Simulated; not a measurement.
# How long does CCSD(T) take for SiPNH4S?

SiPNH4S (SMILES SP1N[SiH2]1) has 8 atoms, and is taken here as neutral and with spin multiplicity 1. A run at the CCSD(T)/def2-TZVPP level (213 basis functions) finished in 78 s, on 2 threads of an Arm Neoverse V2.

Neighbour distances include: P–S 2.15 Å, Si–P 2.20 Å, P–N 1.74 Å, Si–N 1.70 Å. Single points, computed with an electronic-structure code. Each one ran with 2 threads of an Arm Neoverse V2.

| Method | Basis | Energy (hartree) | Correlation energy (hartree) | HOMO–LUMO gap (eV) | Dipole (D) | Wall time | Notes |
| --- | --- | --- | --- | --- | --- | --- | --- |
| LDA | def2-TZVPP (213 functions) | −1082.02311 | – | 3.97 | – | 1.3 s |  |
| revPBE-D4 | def2-TZVPP (213 functions) | −1086.07902 | – | 4.07 | – | 2.4 s |  |
| B97M-V | def2-TZVPP (213 functions) | −1085.99587 | – | 4.44 | – | 11 s |  |
| r²SCAN-D4 | def2-TZVPP (213 functions) | −1086.16033 | – | 4.45 | 1.58 | 6.0 s | also forces |
| HSE06-D4 | def2-TZVPP (213 functions) | −1085.79734 | – | 5.13 | – | 4.6 s |  |
| PBE0-D4 | def2-TZVPP (213 functions) | −1085.82119 | – | 5.89 | – | 3.7 s |  |
| r²SCANh-D4 | def2-TZVPP (213 functions) | −1086.15072 | – | 5.13 | – | 7.0 s |  |
| B2PLYP | def2-TZVPP (213 functions) | −1085.84910 | – | – | – | 7.0 s | 16 frozen orbitals |
| MP2 | def2-QZVPP (387 functions) | −1084.78324 | −0.70753 | – | – | 22 s | 16 frozen orbitals |
| RPA@PBE | def2-TZVPP (213 functions) | −1085.09646 | −1.11347 | – | – | 6.0 s | 16 frozen orbitals |
| CCSD(T) | def2-TZVPP (213 functions) | −1084.77603 | −0.73359 | – | – | 78 s | 16 frozen orbitals |

On like hardware and at like settings, B2PLYP/def2-TZVPP took about 5.4 times as long as LDA/def2-TZVPP, RPA@PBE/def2-TZVPP about 4.6 times and CCSD(T)/def2-TZVPP about 60 times. No ratio to LDA/def2-TZVPP is drawn for r²SCAN-D4/def2-TZVPP or MP2/def2-QZVPP, since the runs differ in settings.

The CCSD(T)/def2-TZVPP run was launched with `dft run in.yaml --threads 2 --pin off --events-out ev --progress --plain --max-ram 4352MiB`.

Each time is the wall time of a single run on a host shared with other jobs, which makes it rough. The program was a development build of December 2026, and later builds may differ in speed. Unless noted, its times include a search for a lower state from other starts. Results belong to these settings; their convergence is not shown here.
